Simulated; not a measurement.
# Timings for C4H5FO3S: HF and r²SCAN

C4H5FO3S (SMILES C=CC1(F)COS(=O)O1) has 14 atoms, and is taken here as neutral and with spin multiplicity 1. A run at the r²SCAN-D4/def2-SVP level (155 basis functions) took 2.3 s, on 4 threads of an Arm Neoverse V1. Every run below took under ten seconds.

Neighbour distances include: S–O 1.42 to 1.70 Å, C–F 1.40 Å, C–O 1.36 to 1.39 Å, C–C 1.32 to 1.56 Å. Single points, run with an electronic-structure code. Hardware for each run: 4 threads of an Arm Neoverse V1.

| Method | Basis | Energy (hartree) | Wall time | Notes |
| --- | --- | --- | --- | --- |
| r²SCAN-D4 | def2-SVP (155 functions) | −878.29722 | 2.3 s | no search from other starts |
| HF | STO-3G (54 functions) | −865.03546 | 0.26 s |  |

No cost ratio is given, since the runs differ in settings.

The r²SCAN-D4/def2-SVP run was launched with `dft run input.yaml --threads 4 --pin off --max-ram 7830MiB --events-out events.jsonl --progress --plain --runs-dir runs`.

Each time is the wall time of a single run on a shared host, where other jobs can slow it. The program was a development build of December 2026, and later builds may differ in speed. Unless noted, its times include a search for a lower state from other starts. Results belong to these settings; their convergence is not shown here.
